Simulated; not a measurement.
# The cost of calculations on TiMo23HS48

The system is a supercell of composition TiMo23HS48 with a charge of −1 per cell. A run at the HSE06 level (73 atoms, 1×1×1 shifted k mesh) finished in 20 s, on one NVIDIA H100 GPU and 4 threads of an AMD EPYC 7R13 (Zen 3), building on an earlier run.

Cell: 73 atoms, edges of 10.816, 10.816 and 12.083 Å, angles of 90°, 90° and 120°, 16.77 Å³ per atom. Single points with forces, computed with an electronic-structure code. Settings: no spin polarisation. Hardware for each run: one NVIDIA H100 GPU and 4 threads of an AMD EPYC 7R13 (Zen 3).

| Method | Basis | k mesh | Gap (eV) | Largest force (eV/Å) | Wall time | Notes |
| --- | --- | --- | --- | --- | --- | --- |
| PBE | PAW (an earlier set), 420 eV | 2×2×2 shifted | 0.99 | 0.055 | 7.2 s | started from an earlier run; also populations and analysis of states |
| r²SCAN | PAW (an earlier set), 500 eV | 1×1×1 shifted | 1.50 | 0.314 | 4.5 s |  |
| HSE06 | PAW (an earlier set), 420 eV | 1×1×1 shifted | 1.98 | 0.571 | 20 s | started from an earlier run; also populations and analysis of states |

No ratio to PBE is drawn for r²SCAN or HSE06, since the runs differ in settings.

Times are wall-clock times, each measured once on a shared host, where other jobs can slow it. Other jobs may have used the GPU too. The program was a development build of December 2026, and later builds may differ in speed. Gaps lie between the cell's highest filled and lowest empty level on the k mesh. Results belong to these settings; their convergence is not shown here.
